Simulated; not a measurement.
# How long does r²SCAN take for SrHf31HO64?

The system is a supercell of composition SrHf31HO64. A run at the r²SCAN level (97 atoms, 1×1×1 k mesh) took 11 s, on one NVIDIA H100 GPU and 4 threads of an AMD EPYC 7R13 (Zen 3). Every run below took under a minute.

Cell: 97 atoms, edges of 10.323, 10.425 and 10.705 Å, angles of 90°, 99.7° and 90°, 11.71 Å³ per atom. Single points with forces, computed with an electronic-structure code. Settings: a 1×1×1 k mesh; spin-polarised; total moment held. Each one ran with one NVIDIA H100 GPU and 4 threads of an AMD EPYC 7R13 (Zen 3).

| Method | Basis | Gap (eV) | Largest force (eV/Å) | Net moment (μB) | Wall time | Notes |
| --- | --- | --- | --- | --- | --- | --- |
| PBE | PAW (an earlier set), 420 eV | 0.07 | 0.012 | 1.00 | 7.5 s | started from an earlier run |
| r²SCAN | PAW (an earlier set), 500 eV | 0.08 | 0.450 | 1.00 | 11 s |  |

No cost ratio is given, since the runs differ in settings.

Times are wall-clock times, each measured once on a host shared with other jobs, which makes it rough. Other jobs may have used the GPU too. The program was a development build of December 2026, and later builds may differ in speed. With spin, its times can include a search for a lower state. Gaps lie between the cell's highest filled and lowest empty level on the k mesh. Results belong to these settings; their convergence is not shown here.
